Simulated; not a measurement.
# How long does CCSD(T) take for Cl2?

Cl2 has 2 atoms, and is taken here as neutral and with spin multiplicity 3, which need not be its ground state. A run at the CCSD(T)/def2-QZVPP level (140 basis functions) took 10 s, on 4 threads of an Arm Neoverse V2.

Neighbour distances: Cl–Cl 1.98 Å. Single points, computed with an electronic-structure code. Settings: def2-QZVPP (140 functions); unrestricted.

| Method | Energy (hartree) | Correlation energy (hartree) | Wall time | Hardware | Notes |
| --- | --- | --- | --- | --- | --- |
| BLYP | −920.32339 | – | 3.2 s | 1 thread, Arm Neoverse V2 |  |
| PBE | −919.94949 | – | 3.3 s | 1 thread, Arm Neoverse V2 |  |
| B97M-V | −920.06615 | – | 11 s | 1 thread, Arm Neoverse V2 |  |
| r²SCAN | −920.25499 | – | 7.5 s | 1 thread, Arm Neoverse V2 |  |
| HF | −918.89660 | – | 7.0 s | 1 thread, Arm Neoverse V2 |  |
| B3LYP | −920.34619 | – | 3.0 s | 1 thread, Arm Neoverse V2 |  |
| PBE0 | −920.01098 | – | 3.2 s | 1 thread, Arm Neoverse V2 |  |
| ωB97M-V | −920.25614 | – | 10 s | 1 thread, Arm Neoverse V2 |  |
| B2PLYP | −920.06120 | – | 5.5 s | 1 thread, Arm Neoverse V2 | 10 frozen orbitals |
| CCSD(T) | −919.36360 | −0.46698 | 10 s | 4 threads, Arm Neoverse V2 | 10 frozen orbitals |

No ratio to PBE is drawn for the higher levels, because of different hardware or searches for a lower state.

The CCSD(T) run was launched with `dft run in.yaml --threads 4 --pin off --events-out ev --progress --plain --max-ram 9574MiB`.

Times are wall-clock times, each measured once on a shared host, where other jobs can slow it. The program was a development build of December 2026, and later builds may differ in speed. Unless noted, its times include a search for a lower state from other starts. The results hold for the settings shown, and need not be converged.
